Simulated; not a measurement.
SrZrS3 at 4 levels of theory: results, times and hardware

The system is a crystal of composition SrZrS3. A run at the HSE06 level (20 atoms, 2×4×2 k mesh) took 2.0 min, on one NVIDIA H100 GPU and 2 threads of an AMD EPYC 7R13 (Zen 3).

Cell: 20 atoms, space group Pnma, edges of 8.624, 3.838 and 13.966 Å, angles of 90°, 23.11 Å³ per atom. Single points with forces, stress and bands on a path, computed with an electronic-structure code. Settings: no spin polarisation. Each one ran with one NVIDIA H100 GPU and 2 threads of an AMD EPYC 7R13 (Zen 3).

Method  Basis        k mesh  Gap (eV)  Pressure (GPa)  Largest force (eV/Å)  Wall time
PBE     PAW, 420 eV  4×6×2   0.60      0.4             0.074                 13 s
r²SCAN  PAW, 500 eV  4×6×2   0.91      0.0             0.004                 8.9 s
HSE06   PAW, 420 eV  2×4×2   1.39      −0.7            0.129                 2.0 min
PBE0    PAW, 420 eV  2×4×2   2.07      −0.7            0.134                 2.3 min

No ratio to PBE is drawn for r²SCAN, HSE06 or PBE0, since the runs differ in settings.

Starting cell: 20 atoms, space group Pnma, edges of 8.646, 3.839 and 14.001 Å, angles of 90°, 23.24 Å³ per atom. Relaxation of cell and atoms, run with an electronic-structure code. Settings: plane waves to 500 eV with PAW; a 4×6×2 k mesh; no spin polarisation. r²SCAN took 32 s on one NVIDIA H100 GPU and 2 threads of an AMD EPYC 7R13 (Zen 3). Result: relaxed volume 23.11 Å³/atom, gap 0.91 eV.

Times are wall-clock times, each measured once on a shared host, where other jobs can slow it. Other jobs may have used the GPU too. The times of the program are those of a development build of December 2026. Gaps are read on the k mesh, which can miss the band edges. Results belong to these settings; their convergence is not shown here.
